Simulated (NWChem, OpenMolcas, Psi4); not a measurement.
# How long does CCSD(T) take for C2H6O2?

C2H6O2 (SMILES OCCO) has 10 atoms, and is taken here as neutral and with spin multiplicity 3, which need not be its ground state. A run at the CCSD(T)/6-31G* level (68 basis functions) finished in 66 s in Psi4, on 1 thread of an Intel Xeon Platinum 8488C (Sapphire Rapids).

Neighbour distances: C–O 1.41 Å, C–C 1.51 Å, O–H 0.96 Å, C–H 1.09 to 1.10 Å. Single points, computed with Psi4 1.11. Settings: 6-31G* (68 functions); unrestricted.

| Method | Energy (hartree) | Correlation energy (hartree) | Dipole (D) | Wall time | Hardware | Notes |
| --- | --- | --- | --- | --- | --- | --- |
| BLYP | −229.89839 | – | 0.52 | 62 s | 1 thread, Intel Xeon Platinum 8488C (Sapphire Rapids) | also forces |
| SVWN5 | −228.14533 | – | 0.71 | 1.8 min | 1 thread, Intel Xeon Platinum 8488C (Sapphire Rapids) | also forces |
| M06-L | −229.92010 | – | 0.75 | 2.1 min | 1 thread, Intel Xeon Platinum 8488C (Sapphire Rapids) | also forces |
| HF | −228.65281 | – | 3.04 | 4.2 s | 1 thread, Intel Xeon Platinum 8488C (Sapphire Rapids) |  |
| CAM-B3LYP | −229.85169 | – | 2.03 | 47 s | 1 thread, Intel Xeon Platinum 8488C (Sapphire Rapids) | also forces |
| M06-2X | −229.84061 | – | 1.83 | 80 s | 1 thread, Intel Xeon Platinum 8488C (Sapphire Rapids) | also forces |
| TPSSh | −229.96047 | – | 0.57 | 2.1 min | 1 thread, Intel Xeon Platinum 8488C (Sapphire Rapids) | also forces |
| B2PLYP | −229.70506 | – | – | 31 s | 1 thread, Intel Xeon Platinum 8488C (Sapphire Rapids) | 4 frozen orbitals; density fitting for correlation |
| MP2 | −229.22701 | −0.57419 | – | 6.3 s | 1 thread, Intel Xeon Platinum 8488C (Sapphire Rapids) | 4 frozen orbitals |
| MP3 | −229.25869 | −0.60588 | – | 5.7 s | 1 thread, Intel Xeon 6975P-C (Granite Rapids) | 4 frozen orbitals |
| CCSD(T) | −229.28891 | −0.63609 | – | 66 s | 1 thread, Intel Xeon Platinum 8488C (Sapphire Rapids) | 4 frozen orbitals |

With matching settings and hardware, M06-L took about 2.0 times as long as BLYP, and TPSSh about 2.0 times. No ratio to BLYP is drawn for the other higher levels, because of different hardware or settings or possibly different loads on the hosts. MP2 gives 90 % of the correlation energy of CCSD(T).

The geometry is the same as above. Single points, computed with OpenMolcas 26.06. Settings: 6-31G* (68 functions). Each one ran with 1 thread of an Intel Xeon 6975P-C (Granite Rapids).

| Method | Energy (hartree) | Dipole (D) | Notes |
| --- | --- | --- | --- |
| r²SCAN | −229.83289 | 1.72 | unrestricted |
| HF | −228.65340 | 3.25 | unrestricted |
| B3LYP | −229.95792 | 1.87 | unrestricted |
| CCSD(T) | −229.28864 | – | 4 frozen orbitals; restricted open-shell |

The geometry is the same as above. Single points, computed with NWChem 7.3.0. Settings: 6-31G* (68 functions); unrestricted.

| Method | Energy (hartree) | Correlation energy (hartree) | Dipole (D) | Hardware | Notes |
| --- | --- | --- | --- | --- | --- |
| HF | −228.65281 | – | 3.04 | 1 thread, Intel Xeon 6975P-C (Granite Rapids) |  |
| B3LYP | −229.94982 | – | 0.59 | 1 thread, Intel Xeon Platinum 8581C (Emerald Rapids) |  |
| B2PLYP | −229.69753 | – | – | 1 thread, Intel Xeon Platinum 8581C (Emerald Rapids) | 4 frozen orbitals |
| MP2 | −229.22701 | −0.57419 | – | 1 thread, Intel Xeon 6975P-C (Granite Rapids) | 4 frozen orbitals |
| MP3 | −229.25869 | −0.60588 | – | 1 thread, Intel Xeon Platinum 8581C (Emerald Rapids) | 4 frozen orbitals |
| CCSD(T) | −229.28891 | −0.63609 | – | 1 thread, Intel Xeon Platinum 8488C (Sapphire Rapids) | 4 frozen orbitals |

MP2 gives 90 % of the correlation energy of CCSD(T).

The CCSD(T) (Psi4) run was launched with `psi4 -n 1 calc.dat calc.out`.

Each time is the wall time of a single run on a host shared with other jobs, which makes it rough. Results belong to these settings; their convergence is not shown here.
